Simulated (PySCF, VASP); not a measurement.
# How long does G₀W₀@PBE0 take for LiH?

The system is LiH in a periodic box. A run at the G₀W₀@PBE0 level (2 atoms, 1×1×1 k mesh) took 2.3 s in PySCF, on 2 threads of an Intel Xeon at 2.7 GHz, building on an earlier run.

Cell: 2 atoms, edges of 9.000, 9.000 and 11.000 Å, angles of 90°. Single points, computed with PySCF 2.14.0. Settings: Gaussian basis pob-tzvp-rev2 (all-electron); a 1×1×1 k mesh; no spin polarisation; integrals read from an earlier run. Hardware for each run: 2 threads of an Intel Xeon at 2.7 GHz.

| Method | Gap (eV) | Correlation energy (eV/atom) | Wall time | Notes |
| --- | --- | --- | --- | --- |
| RPA@PBE | – | −1.155 | 2.5 s | time includes a second solve with a finite-size correction |
| G₀W₀@PBE0 | 9.72 | – | 2.3 s |  |

No cost ratio is given, because of a start from an earlier run. The 9.72 eV of G₀W₀@PBE0 is a quasiparticle gap; its starting point has 5.53 eV.

The cell is the same as above. Single points with forces and stress, computed with VASP 6.6.1. Settings: plane waves to 520 eV with PAW (H, Li_sv); a 1×1×1 k mesh; no spin polarisation. Hardware for each run: 1 MPI rank on an Intel Xeon Platinum 8259CL (Cascade Lake).

| Method | Gap (eV) | Largest force (eV/Å) |
| --- | --- | --- |
| PBE | 2.79 | 0.100 |
| SCAN-D3(BJ) | 3.62 | 0.085 |

The gap is 0.83 eV wider with SCAN-D3(BJ) than with PBE.

The G₀W₀@PBE0 run was launched with `OMP_NUM_THREADS=2 python -u run.py > log`.

Each time is the wall time of a single run on a host shared with other jobs, which makes it rough. Gaps lie between the cell's highest filled and lowest empty level on the k mesh. Results belong to these settings; their convergence is not shown here.
